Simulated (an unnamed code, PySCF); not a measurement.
# How long does CCSD(T) take for BSiNH6O?

BSiNH6O (SMILES NBO[SiH3]) has 10 atoms, and is taken here as neutral and with spin multiplicity 1. A run at the CCSD(T)/def2-QZVPP level (421 basis functions) needed 27 s in the unnamed code, on one NVIDIA H100 GPU and 2 threads of an AMD EPYC 7R13 (Zen 3). Every run below took under a minute.

Neighbour distances include: Si–O 1.64 Å, B–O 1.37 Å, B–N 1.40 Å, Si–H 1.48 to 1.49 Å. Single points, run with the unnamed code.

| Method | Basis | Energy (hartree) | Correlation energy (hartree) | HOMO–LUMO gap (eV) | Dipole (D) | Wall time | Hardware | Notes |
| --- | --- | --- | --- | --- | --- | --- | --- | --- |
| BLYP-D4 | def2-TZVPP (219 functions) | −448.09097 | – | 6.15 | – | 1.7 s | 2 threads, AMD EPYC 7R13 (Zen 3) |  |
| revPBE-D4 | def2-TZVPP (219 functions) | −448.02937 | – | 6.21 | – | 1.8 s | 2 threads, AMD EPYC 7R13 (Zen 3) |  |
| B97M-V | def2-TZVPP (219 functions) | −448.03482 | – | 6.72 | – | 6.5 s | 2 threads, AMD EPYC 7R13 (Zen 3) |  |
| r²SCAN-D4 | def2-TZVPP (219 functions) | −448.01769 | – | 6.92 | 1.40 | 3.7 s | 2 threads, AMD EPYC 7R13 (Zen 3) | also forces |
| BHLYP-D4 | def2-TZVPP (219 functions) | −448.06364 | – | 10.55 | – | 2.2 s | 2 threads, AMD EPYC 7R13 (Zen 3) |  |
| HSE06-D4 | def2-TZVPP (219 functions) | −447.81096 | – | 7.64 | – | 2.5 s | 2 threads, AMD EPYC 7R13 (Zen 3) |  |
| PBE0-D4 | def2-TZVPP (219 functions) | −447.82640 | – | 8.42 | – | 2.3 s | 2 threads, AMD EPYC 7R13 (Zen 3) |  |
| B2PLYP | def2-TZVPP (219 functions) | −447.89309 | – | – | – | 4.3 s | 2 threads, AMD EPYC 7R13 (Zen 3) | 8 frozen orbitals |
| RPA@PBE | def2-TZVPP (219 functions) | −447.72739 | −1.13394 | – | – | 4.1 s | 2 threads, AMD EPYC 7R13 (Zen 3) | 8 frozen orbitals |
| CCSD(T) | def2-TZVPP (219 functions) | −447.38010 | −0.73701 | – | – | 4.6 s | 1 × NVIDIA H100 + 2 threads, AMD EPYC 7R13 (Zen 3) | 8 frozen orbitals |
| CCSD(T) | def2-QZVPP (421 functions) | −447.44346 | −0.78290 | – | – | 27 s | 1 × NVIDIA H100 + 2 threads, AMD EPYC 7R13 (Zen 3) | 8 frozen orbitals |

With matching settings and hardware, PBE0-D4/def2-TZVPP took about 1.3 times as long as BLYP-D4/def2-TZVPP, B2PLYP/def2-TZVPP about 2.5 times and RPA@PBE/def2-TZVPP about 2.4 times. No ratio to BLYP-D4/def2-TZVPP is drawn for r²SCAN-D4/def2-TZVPP, CCSD(T)/def2-TZVPP or CCSD(T)/def2-QZVPP, since the runs differ in hardware or settings.

Another geometry was used too. Neighbour distances include: Si–O 1.66 Å, B–O 1.37 Å, B–N 1.40 Å, Si–H 1.49 to 1.50 Å. NMR calculations, computed with PySCF 2.14.0 (with in-house routines). Settings: pcSseg-2 (235 functions); density fitting. Each one ran with 1 thread of an Arm Neoverse V1.

| Method | Mean H shielding (ppm) | HOMO–LUMO gap (eV) |
| --- | --- | --- |
| PBE | 26.81 | 5.95 |
| B3LYP | 27.21 | 7.70 |

The CCSD(T)/def2-QZVPP run was launched with `dft run in.yaml --threads 2 --pin off --events-out ev --progress --plain --max-ram 22528MiB --backend cuda --devices 0, --max-vram 18GiB`.

Each time is the wall time of a single run on a host shared with other jobs, which makes it rough. Other jobs may have used the GPU too. The times of the unnamed code are those of a development build of December 2026. Unless noted, its times include a search for a lower state from other starts. The results hold for the settings shown, and need not be converged.
